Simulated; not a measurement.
# C2H4B2 at 6 levels of theory: results, times and hardware

C2H4B2 has 8 atoms, and is taken here as neutral and with spin multiplicity 1. A run at the CCSD(T)/def2-TZVPP level (180 basis functions) needed 28 s, on 2 threads of an Arm Neoverse V2. Every run below took under a minute.

Neighbour distances include: C–C 1.44 Å, B–C 1.37 to 1.60 Å, B–B 1.72 Å, C–H 1.09 Å. Single points, computed with an electronic-structure code. Settings: def2-TZVPP (180 functions). Each run used 2 threads of an Arm Neoverse V2.
- PBE-D4: 1.6 s; energy −128.09843 hartree
- r²SCAN-D4: 3.3 s; energy −128.20269 hartree
- B3LYP-D4: 2.0 s; energy −128.30177 hartree
- PBE0-D4: 2.0 s; energy −128.11808 hartree, HOMO–LUMO gap 7.29 eV
- ωB97M-V: 7.0 s; energy −128.21979 hartree
- CCSD(T) (4 frozen orbitals): 28 s; energy −127.96267 hartree, correlation energy −0.57695 hartree

With matching settings and hardware, r²SCAN-D4 took about 2.1 times as long as PBE-D4, ωB97M-V about 4.5 times and CCSD(T) about 18 times.

The CCSD(T) run was launched with `dft run in.yaml --threads 2 --pin off --events-out ev --progress --plain --max-ram 4352MiB`.

Each time is the wall time of a single run on a shared host, where other jobs can slow it. The program was a development build of December 2026, and later builds may differ in speed. Unless noted, its times include a search for a lower state from other starts. Results belong to these settings; their convergence is not shown here.
